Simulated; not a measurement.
Timings for CH3AlO2: HF and r²SCAN

CH3AlO2 (SMILES [O][AlH-]1[CH2][O]1) has 7 atoms, and is taken here with a charge of −1 and with spin multiplicity 2. A run at the r²SCAN-D4/def2-SVPD level (114 basis functions) took 7.5 s, on 2 threads of an AMD EPYC (Zen 3). Every run below took under ten seconds.

Neighbour distances include: Al–O 1.59 to 1.86 Å, Al–C 2.26 Å, C–O 1.34 Å, Al–H 1.56 Å. Single points, computed with an electronic-structure code. Settings: unrestricted. Each one ran with 2 threads of an AMD EPYC (Zen 3).

Method     Basis                      Energy (hartree)  Wall time  Notes
r²SCAN-D4  def2-SVPD (114 functions)  −432.49104        7.5 s      no search from other starts
HF         STO-3G (27 functions)      −425.60981        2.1 s

No ratio is drawn from the two times, since the runs differ in settings. ⟨S²⟩ of the unrestricted determinant reaches 1.02, against 0.75 for a pure spin state.

The r²SCAN-D4/def2-SVPD run was launched with:
    dft run input.yaml --threads 2 --pin off --max-ram 4350MiB --events-out events.jsonl --progress --plain --runs-dir runs

Each time is the wall time of a single run on a host shared with other jobs, which makes it rough. The times of the program are those of a development build of December 2026. Unless noted, its times include a search for a lower state from other starts. The results hold for the settings shown, and need not be converged.
